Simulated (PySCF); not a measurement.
# How long does PBE0 take for C5H12O2Si?

C5H12O2Si (SMILES CO[SiH](OC)C1CC1) has 20 atoms, and is taken here as neutral and with spin multiplicity 1. An NMR calculation at the PBE0/pcSseg-1 level (203 basis functions) needed 66 s in PySCF, on 1 thread of an Arm Neoverse N1. Every run below took under five minutes.

Neighbour distances include: Si–O 1.65 to 1.66 Å, Si–C 1.85 Å, C–O 1.40 Å, C–C 1.49 to 1.51 Å. NMR calculations, run with PySCF 2.14.0 (with in-house routines). Settings: pcSseg-1 (203 functions); density fitting. Hardware for each run: 1 thread of an Arm Neoverse N1.

| Method | Mean C shielding (ppm) | Mean H shielding (ppm) | HOMO–LUMO gap (eV) | Wall time | Notes |
| --- | --- | --- | --- | --- | --- |
| CAM-B3LYP | 162.4 | 29.03 | 11.27 | 83 s |  |
| PBE0 | 163.8 | 28.97 | 8.96 | 66 s | also field gradients |

No ratio is drawn from the two times, since the runs differ in settings.

Each time is the wall time of a single run on a host shared with other jobs, which makes it rough. The results hold for the settings shown, and need not be converged.
